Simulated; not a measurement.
# Timings for TiGa6: PBE and r²SCAN

The system is a crystal of composition TiGa6. A run at the r²SCAN level (7 atoms, 8×8×8 k mesh) needed 21 s, on 1 thread of an Intel Xeon at 2.7 GHz. Every run below took under a minute.

Cell: 7 atoms, space group Fm-3m, edges of 5.606 Å, angles of 60°, 17.79 Å³ per atom. Single points with forces and stress, run with an electronic-structure code. Settings: no spin polarisation. Each one ran with 1 thread of an Intel Xeon at 2.7 GHz.
- PBE (plane waves to 420 eV with PAW; 6×6×6 mesh): 5.7 s; no gap, pressure −0.3 GPa
- r²SCAN (plane waves to 500 eV with PAW; 8×8×8 mesh): 21 s; no gap, pressure −3.5 GPa

No cost ratio is given, since the runs differ in settings.

The r²SCAN run was launched with `dft run input.yaml --threads 1 --pin off --max-ram 2560MiB --backend cpu --events-out ev --progress --plain --runs-dir out`.

Times are wall-clock times, each measured once on a shared host, where other jobs can slow it. The times of the program are those of a development build of December 2026. Results belong to these settings; their convergence is not shown here.
